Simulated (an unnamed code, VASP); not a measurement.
The cost of calculations on TiGa14As16

The system is a supercell of composition TiGa14As16 with a charge of −2 per cell. A run at the PBE0 level (31 atoms, 1×1×1 k mesh) finished in 9.8 min in VASP, with 1 MPI rank on an Intel Xeon.

Cell: 31 atoms, edges of 9.812 Å, angles of 109.5°, 23.46 Å³ per atom. Single points with forces and stress, computed with VASP 6.6.1. Settings: plane waves to 400 eV with PAW (As, Ga_d, Ti_sv); a 1×1×1 k mesh; no spin polarisation. Hardware for each run: 1 MPI rank on an Intel Xeon.

Method  Largest force (eV/Å)  Wall time  Notes
PBE     0.034                 2.7 min
PBE0    0.339                 9.8 min    PRECFOCK = Fast

At the same numerical settings on the same kind of machine, PBE0 took about 3.7 times as long as PBE. The time of PBE0 includes a first step with PBE, which took 2.1 min.

Cell: 31 atoms, edges of 9.812 Å, angles of 109.5°, 23.46 Å³ per atom. Its atoms' positions may differ from those above. Single points with forces, computed with the unnamed code. Settings: no spin polarisation. Each one ran with 8 threads of an Intel Xeon 6975P-C (Granite Rapids).

Method  Basis                         k mesh         Gap (eV)  Largest force (eV/Å)
PBE     PAW (an earlier set), 420 eV  2×2×2 shifted  0.78      0.130
r²SCAN  PAW (an earlier set), 500 eV  1×1×1 shifted  1.09      0.388

Each step of the PBE0 run was launched with:
    mpirun -np 1 vasp_gam > vasp.out

Times are wall-clock times, each measured once on a host shared with other jobs, which makes it rough. Gaps lie between the cell's highest filled and lowest empty level on the k mesh. The 1×1×1 mesh is coarse, and a denser one would cost more. Results belong to these settings; their convergence is not shown here.
